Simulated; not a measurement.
C9H6N2 at 4 levels of theory: results, times and hardware

C9H6N2 (SMILES N#Cc1cccn2cccc12) has 17 atoms, and is taken here as neutral and with spin multiplicity 1. A run at the CCSD(T)/def2-SVP level (184 basis functions) needed 75 s, on 8 threads of an Arm Neoverse V2.

Neighbour distances: C–N 1.16 to 1.41 Å, C–C 1.36 to 1.43 Å, C–H 1.09 Å. Single points, run with an electronic-structure code. Settings: no search from other starts. Each run used 8 threads of an Arm Neoverse V2.

Method   Basis                       Energy (hartree)  Correlation energy (hartree)  Wall time  Notes
MP2      def2-TZVPP (425 functions)  −455.12360        −1.78857                      7.8 s      11 frozen orbitals
CCSD(T)  def2-SVP (184 functions)    −454.42119        −1.58561                      75 s       11 frozen orbitals

No cost ratio is given, since the runs differ in settings.

Neighbour distances: C–N 1.16 to 1.41 Å, C–C 1.36 to 1.43 Å, C–H 1.09 Å. Single point, run with an electronic-structure code. Settings: def2-TZVP (377 functions). PBE0-D4 took 2.4 s on 8 threads of an Intel Xeon 6975P-C (Granite Rapids). Result: energy −455.68784 hartree.

Another geometry was used too. Neighbour distances: C–N 1.15 to 1.40 Å, C–C 1.36 to 1.42 Å, C–H 1.07 to 1.08 Å. Single point, run with an electronic-structure code. Settings: def2-SVP (184 functions); no search from other starts. r²SCAN-D4 took 0.92 s on 8 threads of an Intel Xeon 6975P-C (Granite Rapids). Result: energy −455.45501 hartree, HOMO–LUMO gap 2.78 eV.

The CCSD(T)/def2-SVP run was launched with:
    dft run input.yaml --threads 8 --pin off --max-ram 27840MiB --events-out events.jsonl --progress --plain --runs-dir runs

Times are wall-clock times, each measured once on a shared host, where other jobs can slow it. The times of the program are those of a development build of December 2026. Unless noted, its times include a search for a lower state from other starts. The results hold for the settings shown, and need not be converged.
